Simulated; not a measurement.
How long does r²SCAN take for C4H4BrN3?

C4H4BrN3 (SMILES C=Cn1cnnc1Br) has 12 atoms, and is taken here as neutral and with spin multiplicity 1. A run at the r²SCAN-D4/def2-SVP level (150 basis functions) needed 2.4 s, on 4 threads of an Arm Neoverse V1. Every run below took under ten seconds.

Neighbour distances include: C–Br 1.86 Å, N–N 1.34 Å, C–N 1.30 to 1.39 Å, C–C 1.32 Å. Single points, run with an electronic-structure code. Hardware for each run: 4 threads of an Arm Neoverse V1.

Method     Basis                     Energy (hartree)  Wall time  Notes
r²SCAN-D4  def2-SVP (150 functions)  −2892.45205       2.4 s      no search from other starts
HF         STO-3G (57 functions)     −2857.76081       0.28 s

No cost ratio is given, since the runs differ in settings.

The r²SCAN-D4/def2-SVP run was launched with:
    dft run input.yaml --threads 4 --pin off --max-ram 7830MiB --events-out events.jsonl --progress --plain --runs-dir runs

Times are wall-clock times, each measured once on a host shared with other jobs, which makes it rough. The times of the program are those of a development build of December 2026. Unless noted, its times include a search for a lower state from other starts. The results hold for the settings shown, and need not be converged.
